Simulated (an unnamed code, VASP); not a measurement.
# What r²SCAN cost for LiGaH4

The system is a crystal of composition LiGaH4. A relaxation of cell and atoms at the r²SCAN+rVV10 level (6 atoms, 6×6×8 k mesh) needed 24 min in VASP, with 1 MPI rank on an Intel Xeon.

Starting cell: 6 atoms, space group Cmmm, edges of 4.313, 4.313 and 2.825 Å, angles of 90°, 90° and 93.9°, 8.74 Å³ per atom. Relaxation of cell and atoms, run with VASP 6.6.1. Settings: plane waves to 830 eV with PAW (Ga_d, H, Li_sv); a 6×6×8 k mesh; no spin polarisation. r²SCAN+rVV10 took 24 min with 1 MPI rank on an Intel Xeon. Result: relaxed volume 8.69 Å³/atom, gap 0.95 eV.

The time of r²SCAN+rVV10 includes a first relaxation with PBE, which took 8.4 min.

Starting cell: 6 atoms, edges of 4.408, 4.389 and 2.788 Å, angles of 90.1°, 90.2° and 93.6°, 8.97 Å³ per atom. Relaxation of cell and atoms, run with the unnamed code. Settings: plane waves to 420 eV with PAW; a 4×4×6 k mesh; no spin polarisation; PBEsol. Result: relaxed volume 12.22 Å³/atom, gap 3.95 eV.

Each step of the r²SCAN+rVV10 run was launched with `mpirun -np 1 vasp_std > vasp.out`.

Times are wall-clock times, each measured once on a shared host, where other jobs can slow it. Gaps are read on the k mesh, which can miss the band edges. The results hold for the settings shown, and need not be converged.
